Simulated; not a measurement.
# Timings for SiH2ClF: PBE and PBE0

SiH2ClF has 5 atoms, and is taken here as neutral and with spin multiplicity 1. A geometry optimisation at the PBE0-D4/6-31G* level (57 basis functions) needed 35 s, on 1 thread of an Intel Xeon Platinum 8259CL (Cascade Lake). Every run below took under a minute.

Neighbour distances at the start: Si–Cl 2.10 Å, Si–F 1.61 Å, H–H 0.71 Å. No bond of normal length joins SiClF and H2, which come within 2.66 Å. Geometry optimisation, run with an electronic-structure code. Settings: 6-31G* (57 functions). PBE0-D4 took 35 s on 1 thread of an Intel Xeon Platinum 8259CL (Cascade Lake). Result: energy −850.37049 hartree, dipole 1.36 D.

Neighbour distances at the start: Si–Cl 2.11 Å, Si–F 1.65 Å, H–H 0.72 Å. No bond of normal length joins SiClF and H2, which come within 2.66 Å. Geometry optimisation, computed with an electronic-structure code. Settings: def2-SVP (60 functions). PBE took 45 s on 1 thread of an Arm Neoverse V1. Result: energy −850.02514 hartree, dipole 1.19 D.

The PBE0-D4/6-31G* run was launched with `dft run input.yaml --threads 1 --pin off --max-ram 2048MiB --backend cpu --events-out ev --progress --plain --runs-dir out`.

Times are wall-clock times, each measured once on a shared host, where other jobs can slow it. The program was a development build of December 2026, and later builds may differ in speed. Unless noted, its times include a search for a lower state from other starts. Results belong to these settings; their convergence is not shown here.
